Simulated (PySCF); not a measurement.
# How long does PBE0 take for C6H11NO?

C6H11NO (SMILES CCOC(C#N)CC) has 19 atoms, and is taken here as neutral and with spin multiplicity 1. An NMR calculation at the PBE0/cc-pVDZ level (167 basis functions) finished in 21 s in PySCF, on 1 thread of an Arm Neoverse V2. Every run below took under five minutes.

Neighbour distances: C–O 1.41 Å, C–N 1.14 Å, C–C 1.46 to 1.54 Å, C–H 1.09 to 1.11 Å. NMR calculations, run with PySCF 2.14.0 (with in-house routines). Settings: density fitting. Each run used 1 thread of an Arm Neoverse V2.
- HCTH407 (ANO-RCC-VDZP, 167 functions): 76 s; mean C shielding 132.9 ppm, mean H shielding 29.63 ppm, HOMO–LUMO gap 5.93 eV
- PBE0 (cc-pVDZ, 167 functions; also field gradients): 21 s; mean C shielding 146.6 ppm, mean H shielding 29.76 ppm, HOMO–LUMO gap 8.67 eV

No cost ratio is given, since the runs differ in settings.

Times are wall-clock times, each measured once on a shared host, where other jobs can slow it. Results belong to these settings; their convergence is not shown here.
